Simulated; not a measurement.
# How long does r²SCAN take for C2H3LiN?

C2H3LiN has 7 atoms, and is taken here with a charge of +1 and with spin multiplicity 1. A run at the r²SCAN-D4/def2-SVP level (66 basis functions) finished in 1.6 s, on 1 thread of an Arm Neoverse V2. Every run below took under ten seconds.

Neighbour distances include: C–N 1.30 to 1.37 Å, C–C 1.39 Å, Li–N 2.13 Å, Li–C 2.09 Å. No bond of normal length joins C2HLiN, H and H, which come within 0.84 Å. Single points, computed with an electronic-structure code. Each run used 1 thread of an Arm Neoverse V2.
- r²SCAN-D4 (def2-SVP, 66 functions; no search from other starts): 1.6 s; energy −139.70826 hartree
- HF (STO-3G, 23 functions): 0.12 s; energy −137.27739 hartree

No cost ratio is given, since the runs differ in settings.

The r²SCAN-D4/def2-SVP run was launched with `dft run input.yaml --threads 1 --pin off --max-ram 2610MiB --events-out events.jsonl --progress --plain --runs-dir runs`.

Times are wall-clock times, each measured once on a host shared with other jobs, which makes it rough. The program was a development build of December 2026, and later builds may differ in speed. Unless noted, its times include a search for a lower state from other starts. Results belong to these settings; their convergence is not shown here.
